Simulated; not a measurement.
Timings for Ga15GeN16: PBE, HSE06 and more

The system is a supercell of composition Ga15GeN16. A run at the HSE06 level (32 atoms, 1×1×1 shifted k mesh) needed 1.8 min, on 8 threads of an Arm Neoverse V2, building on an earlier run. Every run below took under five minutes.

Cell: 32 atoms, edges of 6.437, 6.437 and 10.487 Å, angles of 90°, 90° and 120°, 11.76 Å³ per atom. Single points with forces, run with an electronic-structure code. Settings: a 1×1×1 shifted k mesh; spin-polarised; total moment held. Hardware for each run: 8 threads of an Arm Neoverse V2.

Method  Basis                         Gap (eV)  Largest force (eV/Å)  Net moment (μB)  Wall time  Notes
PBE     PAW (an earlier set), 550 eV  0.41      0.025                 1.00             8.5 s
r²SCAN  PAW (an earlier set), 500 eV  0.76      0.311                 1.00             13 s
HSE06   PAW (an earlier set), 420 eV  1.40      0.316                 1.00             1.8 min    started from an earlier run; also populations, field gradients and analysis of states

No ratio to PBE is drawn for r²SCAN or HSE06, since the runs differ in settings. At one k point in this cell, the results of HSE06 may be off.

The HSE06 run was launched with:
    dft run input.yaml --threads 8 --pin off --max-ram 19783MiB --backend cpu --events-out ev --progress --plain --runs-dir out

Each time is the wall time of a single run on a host shared with other jobs, which makes it rough. The program was a development build of December 2026, and later builds may differ in speed. With spin, its times can include a search for a lower state. Gaps lie between the cell's highest filled and lowest empty level on the k mesh. The 1×1×1 mesh is coarse, and a denser one would cost more. The results hold for the settings shown, and need not be converged.
